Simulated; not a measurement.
# What r²SCAN and CCSD(T) cost for C3H6OSi

C3H6OSi (SMILES O=CC=C[SiH3]) has 11 atoms, and is taken here as neutral and with spin multiplicity 1. A run at the CCSD(T)/def2-SVP level (104 basis functions) needed 4.8 s, on 2 threads of an Intel Xeon 6975P-C (Granite Rapids). Every run below took under ten seconds.

Neighbour distances include: Si–C 1.88 Å, C–O 1.21 Å, C–C 1.35 to 1.48 Å, Si–H 1.49 Å. Single points, computed with an electronic-structure code. Hardware for each run: 2 threads of an Intel Xeon 6975P-C (Granite Rapids).
- MP2 (def2-TZVPP, 250 functions; 9 frozen orbitals): 3.9 s; energy −481.77607 hartree, correlation energy −0.82846 hartree
- CCSD(T) (def2-SVP, 104 functions; 9 frozen orbitals): 4.8 s; energy −481.37021 hartree, correlation energy −0.74756 hartree

No ratio is drawn from the two times, since the runs differ in settings.

Another geometry was used too. Neighbour distances include: Si–C 1.90 Å, C–O 1.21 Å, C–C 1.34 to 1.45 Å, Si–H 1.46 to 1.48 Å. Single point, computed with an electronic-structure code. Settings: def2-SVP (104 functions); no search from other starts. r²SCAN-D4 took 0.90 s on 2 threads of an Intel Xeon 6975P-C (Granite Rapids). Result: energy −482.22855 hartree, HOMO–LUMO gap 3.35 eV.

The CCSD(T)/def2-SVP run was launched with `dft run input.yaml --threads 2 --pin off --max-ram 5220MiB --events-out events.jsonl --progress --plain --runs-dir runs`.

Times are wall-clock times, each measured once on a shared host, where other jobs can slow it. The times of the program are those of a development build of December 2026. Unless noted, its times include a search for a lower state from other starts. The results hold for the settings shown, and need not be converged.
